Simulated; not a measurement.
# CaCrO3 at 2 levels of theory: results, times and hardware

The system is a crystal of composition CaCrO3. A run at the r²SCAN level (5 atoms, 12×12×12 k mesh) took 3.9 min, on 1 thread of an AMD EPYC 9R45 (Zen 5). Every run below took under five minutes.

Cell: 5 atoms, space group R3m, edges of 3.781 Å, angles of 90°, 10.81 Å³ per atom. Single points with forces, stress, bands on a path, DOS, Bader charges, populations and fields on a grid, computed with an electronic-structure code. Settings: a 12×12×12 k mesh; spin-polarised. Hardware for each run: 1 thread of an AMD EPYC 9R45 (Zen 5).

| Method | Basis | Gap (eV) | Pressure (GPa) | Largest force (eV/Å) | Net moment (μB) | Wall time | Notes |
| --- | --- | --- | --- | --- | --- | --- | --- |
| PBE | PAW, 420 eV | none | 0.0 | 0.008 | 2.00 | 1.7 min | started from an earlier run |
| r²SCAN | PAW, 500 eV | none | −4.4 | 0.059 | 2.00 | 3.9 min |  |

No ratio is drawn from the two times, since the runs differ in settings.

The r²SCAN run was launched with `dft run input.yaml --threads 1 --pin off --max-ram 2560MiB --backend cpu --events-out ev --progress --plain --runs-dir out`.

Times are wall-clock times, each measured once on a shared host, where other jobs can slow it. The times of the program are those of a development build of December 2026. With spin, its times can include a search for a lower state. Some runs may not have reached the lowest state. The results hold for the settings shown, and need not be converged.
